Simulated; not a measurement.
# What r²SCAN and CCSD(T) cost for C3H8Ge2O

C3H8Ge2O has 14 atoms, and is taken here as neutral and with spin multiplicity 1. A run at the CCSD(T)/def2-SVP level (160 basis functions) took 16 s, on 4 threads of an Intel Xeon 6975P-C (Granite Rapids). Every run below took under a minute.

Neighbour distances include: Ge–Ge 2.76 Å, Ge–O 1.82 Å, Ge–C 1.95 to 1.98 Å, C–C 1.33 Å. Single points, computed with an electronic-structure code. Each run used 4 threads of an Intel Xeon 6975P-C (Granite Rapids).
- MP2 (def2-TZVPP, 332 functions; 22 frozen orbitals): 7.8 s; energy −4345.18222 hartree, correlation energy −1.24280 hartree
- CCSD(T) (def2-SVP, 160 functions; 22 frozen orbitals): 16 s; energy −4344.30227 hartree, correlation energy −1.12139 hartree

No cost ratio is given, since the runs differ in settings.

Another geometry was used too. Neighbour distances include: Ge–Ge 2.76 Å, Ge–O 1.79 to 1.83 Å, Ge–C 1.98 to 1.99 Å, C–C 1.32 Å. Single point, computed with an electronic-structure code. Settings: def2-SVP (160 functions); no search from other starts. r²SCAN-D4 took 1.2 s on 4 threads of an Intel Xeon 6975P-C (Granite Rapids). Result: energy −4347.56951 hartree.

The CCSD(T)/def2-SVP run was launched with `dft run input.yaml --threads 4 --pin off --max-ram 7830MiB --events-out events.jsonl --progress --plain --runs-dir runs`.

Each time is the wall time of a single run on a host shared with other jobs, which makes it rough. The program was a development build of December 2026, and later builds may differ in speed. Unless noted, its times include a search for a lower state from other starts. Results belong to these settings; their convergence is not shown here.
